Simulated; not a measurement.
# Timings for C2BF: r²SCAN, CCSD(T) and more

C2BF (SMILES [C-]#C[B]F) has 4 atoms, and is taken here with a charge of −1 and with spin multiplicity 2. A run at the CCSD(T)/def2-SVPD level (83 basis functions) finished in 39 s, on 1 thread of an AMD EPYC (Zen 3). Every run below took under a minute.

Neighbour distances: B–F 1.36 Å, C–C 1.26 Å, B–C 1.46 Å. Single points, computed with an electronic-structure code. Settings: unrestricted. Each run used 1 thread of an AMD EPYC (Zen 3).

| Method | Basis | Energy (hartree) | Correlation energy (hartree) | Wall time | Notes |
| --- | --- | --- | --- | --- | --- |
| PBE0 | def2-TZVPD (151 functions) | −200.69220 | – | 12 s | also forces |
| MP2 | def2-TZVPPD (151 functions) | −200.49115 | −0.61594 | 16 s | 4 frozen orbitals |
| CCSD(T) | def2-SVPD (83 functions) | −200.18897 | −0.54873 | 39 s | 4 frozen orbitals |

No ratio to PBE0/def2-TZVPD is drawn for MP2/def2-TZVPPD or CCSD(T)/def2-SVPD, since the runs differ in settings.

Another geometry was used too. Neighbour distances: B–F 1.41 Å, C–C 1.27 Å, B–C 1.44 Å. Single point, computed with an electronic-structure code. Settings: def2-SVPD (83 functions); unrestricted; no search from other starts. r²SCAN-D4 took 6.0 s on 1 thread of an AMD EPYC (Zen 3). Result: energy −200.58818 hartree.

The highest filled level lies above zero in at least one run, where the extra charge is then held only by the finite basis.

The CCSD(T)/def2-SVPD run was launched with `dft run input.yaml --threads 1 --pin off --max-ram 2610MiB --events-out events.jsonl --progress --plain --runs-dir runs`.

Each time is the wall time of a single run on a shared host, where other jobs can slow it. The program was a development build of December 2026, and later builds may differ in speed. Unless noted, its times include a search for a lower state from other starts. The results hold for the settings shown, and need not be converged.
